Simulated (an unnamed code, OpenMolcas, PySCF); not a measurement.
# Timings for BCl: PBE, CCSD(T) and more

BCl has 2 atoms, and is taken here as neutral and with spin multiplicity 3, which need not be its ground state. A run at the CCSD(T)/def2-QZVPP level (127 basis functions) needed 4.5 s in the unnamed code, on 4 threads of an Arm Neoverse V1.

Neighbour distances: B–Cl 1.70 Å. The geometry need not be a minimum. Single points, computed with the unnamed code.

| Method | Basis | Energy (hartree) | Correlation energy (hartree) | Wall time | Hardware | Notes |
| --- | --- | --- | --- | --- | --- | --- |
| BLYP | 6-31G (22 functions) | −484.83160 | – | 0.45 s | 1 thread, Arm Neoverse V2 | unrestricted |
| PBE | 6-31G (22 functions) | −484.61809 | – | 0.42 s | 1 thread, Arm Neoverse V2 | unrestricted |
| r²SCAN | 6-31G (22 functions) | −484.80813 | – | 1.2 s | 1 thread, Arm Neoverse V2 | unrestricted |
| HF | 6-31G (22 functions) | −484.02053 | – | 0.12 s | 1 thread, Arm Neoverse V2 | unrestricted |
| B3LYP | 6-31G (22 functions) | −484.86247 | – | 0.39 s | 1 thread, Arm Neoverse V2 | unrestricted |
| PBE0 | 6-31G (22 functions) | −484.66210 | – | 0.39 s | 1 thread, Arm Neoverse V2 | unrestricted |
| ωB97M-V | 6-31G (22 functions) | −484.80511 | – | 2.0 s | 1 thread, Arm Neoverse V2 | unrestricted |
| B2PLYP | 6-31G (22 functions) | −484.63501 | – | 0.48 s | 1 thread, Arm Neoverse V2 | 6 frozen orbitals; unrestricted |
| MP2 | 6-31G* (34 functions) | −484.21938 | −0.16323 | 0.57 s | 1 thread, Arm Neoverse V2 | 6 frozen orbitals; unrestricted; also forces |
| RPA@PBE | 6-31G (22 functions) | −484.13721 | −0.12866 | 0.66 s | 1 thread, Arm Neoverse V2 | 6 frozen orbitals; unrestricted |
| MRCISD+Q(4,4) | 6-31G (22 functions) | −484.09465 | – | 0.81 s | 1 thread, Arm Neoverse V1 | frozen core; restricted open-shell |
| CCSD(T) | 6-31G (22 functions) | −484.09539 | −0.07487 | 0.33 s | 1 thread, Arm Neoverse V2 | 6 frozen orbitals; unrestricted |
| CCSD(T) | def2-QZVPP (127 functions) | −484.39673 | −0.28787 | 4.5 s | 4 threads, Arm Neoverse V1 | 6 frozen orbitals; unrestricted |
| CCSDT(Q) | 6-31G (22 functions) | −484.09589 | −0.07535 | 2.4 s | 1 thread, Arm Neoverse V2 | 6 frozen orbitals; unrestricted |
| CCSDTQ | 6-31G (22 functions) | −484.09586 | −0.07532 | 24 s | 1 thread, Arm Neoverse V2 | 6 frozen orbitals; unrestricted |
| CCSDTQ | cc-pVDZ (32 functions) | −484.27498 | −0.19395 | 16 s | 1 × NVIDIA H100 + 2 threads, AMD EPYC 7R13 (Zen 3) | 6 frozen orbitals; unrestricted |
| full CI | 6-31G (22 functions) | −484.09583 | – | 24 s | 1 thread, Arm Neoverse V2 | 6 frozen orbitals; restricted open-shell |

No ratio to PBE/6-31G is drawn for the higher levels, because of different hardware or settings or searches for a lower state. CCSDTQ/6-31G lies 0.47 millihartree below CCSD(T)/6-31G.

Another geometry was used too. Neighbour distances: B–Cl 1.72 Å. Single points, run with PySCF 2.14.0. Settings: STO-6G (14 functions); unrestricted. Each run used 1 thread of an Arm Neoverse V2.

| Method | Energy (hartree) | Correlation energy (hartree) | Dipole (D) | Notes |
| --- | --- | --- | --- | --- |
| PBE | −482.97346 | – | 1.19 |  |
| r²SCAN | −483.20866 | – | 1.40 |  |
| PBE0 | −483.04719 | – | 1.42 |  |
| B2PLYP | −483.01278 | – | – | 6 frozen orbitals |
| MP2 | −482.48639 | −0.01824 | – | 6 frozen orbitals |
| CISD | −482.49349 | −0.02534 | – | 6 frozen orbitals |
| CCSD(T) | −482.49453 | −0.02638 | – | 6 frozen orbitals |
| CCSDT | −482.49490 | −0.02675 | – | 6 frozen orbitals |

No ratio to PBE is drawn for the higher levels, because of a very short run. CCSDT lies 0.37 millihartree below CCSD(T).

Another geometry was used too. Neighbour distances: B–Cl 1.58 Å. Single points, run with OpenMolcas 26.06. Settings: STO-3G (14 functions). Each one ran with 1 thread of an Arm Neoverse V2.

| Method | Energy (hartree) | Dipole (D) | Notes |
| --- | --- | --- | --- |
| PBE | −479.26703 | 0.72 | unrestricted |
| r²SCAN | −479.50057 | 0.90 | unrestricted |
| HF | −478.78663 | 1.39 | unrestricted |
| PBE0 | −479.34951 | 0.91 | unrestricted |
| CCSD(T) | −478.81264 | – | 6 frozen orbitals; restricted open-shell |

The CCSD(T)/def2-QZVPP run was launched with `dft run in.yaml --threads 4 --pin off --events-out ev --progress --plain --max-ram 9574MiB`.

Each time is the wall time of a single run on a host shared with other jobs, which makes it rough. Other jobs may have used the GPU too. The unnamed code was a development build of December 2026, and later builds may differ in speed. Unless noted, its times include a search for a lower state from other starts. The results hold for the settings shown, and need not be converged.
